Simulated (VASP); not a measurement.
# What PBE and r²SCAN cost for AmSi

The system is a crystal of composition AmSi. A run at the r²SCAN level (2 atoms, 10×10×10 k mesh) took 7.8 min in VASP, with 1 MPI rank on an AMD EPYC 9R45 (Zen 5).

Cell: 2 atoms, space group Pm-3m, edges of 3.541 Å, angles of 90°, 22.20 Å³ per atom. Single points with populations, computed with VASP 6.6.1. Settings: spin-polarised.
- PBE (plane waves to 500 eV with PAW (Am, Si); 6×6×6 mesh): 44 s with 1 MPI rank on an Intel Xeon Platinum 8259CL (Cascade Lake); no gap, pressure −1.2 GPa, net moment 6.68 μB
- r²SCAN (plane waves to 800 eV with PAW (Am, Si); 10×10×10 mesh): 7.8 min with 1 MPI rank on an AMD EPYC 9R45 (Zen 5); no gap, pressure 0.5 GPa, net moment 6.99 μB

No cost ratio is given, since the runs differ in hardware and settings. The time of r²SCAN includes a first step with PBE, which took 1.9 min.

Each step of the r²SCAN run was launched with `mpirun -np 1 vasp_std > vasp.out`.

Each time is the wall time of a single run on a host shared with other jobs, which makes it rough. Some runs may not have reached the lowest state. Results belong to these settings; their convergence is not shown here.
